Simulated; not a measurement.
# What r²SCAN and CCSD(T) cost for C4H3ClFN

C4H3ClFN (SMILES Fc1ccc(Cl)[nH]1) has 10 atoms, and is taken here as neutral and with spin multiplicity 1. A run at the CCSD(T)/def2-SVP level (117 basis functions) finished in 25 s, on 2 threads of an Arm Neoverse V1. Every run below took under a minute.

Neighbour distances include: C–Cl 1.71 Å, C–F 1.32 Å, C–N 1.36 to 1.37 Å, C–C 1.37 to 1.43 Å. Single points, run with an electronic-structure code. Hardware for each run: 2 threads of an Arm Neoverse V1.
- MP2 (def2-TZVPP, 270 functions; 11 frozen orbitals): 14 s; energy −767.96925 hartree, correlation energy −1.26472 hartree
- CCSD(T) (def2-SVP, 117 functions; 11 frozen orbitals): 25 s; energy −767.25678 hartree, correlation energy −1.06742 hartree

No cost ratio is given, since the runs differ in settings.

Another geometry was used too. Neighbour distances include: C–Cl 1.71 Å, C–F 1.33 Å, C–N 1.36 to 1.37 Å, C–C 1.36 to 1.42 Å. Single point, run with an electronic-structure code. Settings: def2-SVP (117 functions); no search from other starts. r²SCAN-D4 took 2.7 s on 2 threads of an Arm Neoverse V1. Result: energy −768.43862 hartree, HOMO–LUMO gap 5.34 eV.

The CCSD(T)/def2-SVP run was launched with `dft run input.yaml --threads 2 --pin off --max-ram 5220MiB --events-out events.jsonl --progress --plain --runs-dir runs`.

Times are wall-clock times, each measured once on a host shared with other jobs, which makes it rough. The times of the program are those of a development build of December 2026. Unless noted, its times include a search for a lower state from other starts. The results hold for the settings shown, and need not be converged.
